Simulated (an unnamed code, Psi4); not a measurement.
# How long does CCSD(T) take for CuPH4?

CuPH4 has 6 atoms, and is taken here as neutral and with spin multiplicity 1. A run at the CCSD(T)/def2-TZVPP level (162 basis functions) needed 6.0 s in the unnamed code, on 4 threads of an Intel Xeon 6975P-C (Granite Rapids), building on an earlier run.

Neighbour distances: Cu–P 2.22 Å, Cu–H 1.52 Å, P–H 1.41 Å. Single points, run with the unnamed code. Settings: started from an earlier run. Hardware for each run: 4 threads of an Intel Xeon 6975P-C (Granite Rapids).

| Method | Basis | Energy (hartree) | Correlation energy (hartree) | HOMO–LUMO gap (eV) | Dipole (D) | Wall time | Notes |
| --- | --- | --- | --- | --- | --- | --- | --- |
| BLYP-D4 | def2-TZVP (106 functions) | −1984.38075 | – | 3.70 | – | 0.50 s | no search from other starts |
| PBE-D4 | def2-TZVP (106 functions) | −1983.87817 | – | 3.65 | – | 0.45 s | no search from other starts |
| B97M-V | def2-TZVP (106 functions) | −1983.85476 | – | 3.86 | – | 2.0 s | no search from other starts |
| r²SCAN-D4 | def2-TZVP (106 functions) | −1984.24153 | – | 3.94 | 5.45 | 1.2 s | no search from other starts; also forces |
| HF | def2-TZVP (106 functions) | −1981.97441 | – | 10.76 | – | 0.40 s | no search from other starts |
| HSE06-D4 | def2-TZVP (106 functions) | −1983.88948 | – | 4.75 | – | 0.75 s | no search from other starts |
| LC-ωPBE | def2-TZVP (106 functions) | −1983.97209 | – | 10.43 | – | 0.60 s | no search from other starts |
| PBE0-D4 | def2-TZVP (106 functions) | −1983.90056 | – | 5.54 | – | 0.70 s |  |
| B2PLYP | def2-TZVP (106 functions) | −1983.84396 | – | – | – | 1.1 s | 14 frozen orbitals; no search from other starts |
| MP2 | def2-TZVP (106 functions) | −1982.60633 | −0.63191 | – | – | 0.55 s | 14 frozen orbitals; no search from other starts |
| RPA@PBE | def2-TZVP (106 functions) | −1982.80564 | −0.89734 | – | – | 0.85 s | 14 frozen orbitals; no search from other starts |
| CCSD(T) | def2-TZVPP (162 functions) | −1982.68790 | −0.71099 | – | – | 6.0 s | 14 frozen orbitals; no search from other starts |

No ratio to PBE-D4/def2-TZVP is drawn for the higher levels, because of different settings or a start from an earlier run.

Another geometry was used too. Neighbour distances: Cu–P 2.23 Å, Cu–H 1.49 Å, P–H 1.38 Å. Single points, computed with Psi4 1.11.

| Method | Basis | Energy (hartree) | HOMO–LUMO gap (eV) | Dipole (D) | Notes |
| --- | --- | --- | --- | --- | --- |
| M06-2X | def2-TZVP (106 functions) | −1984.18333 | 7.33 | 5.96 | also forces |
| B2PLYP | def2-SVPD (90 functions) | −1983.47337 | – | – | 10 frozen orbitals; density fitting for correlation |

The CCSD(T)/def2-TZVPP run was launched with `dft run in.yaml --threads 4 --pin off --events-out ev --progress --plain --max-ram 3916MiB`.

Each time is the wall time of a single run on a shared host, where other jobs can slow it. The times of the unnamed code are those of a development build of December 2026. Unless noted, its times include a search for a lower state from other starts. The results hold for the settings shown, and need not be converged.
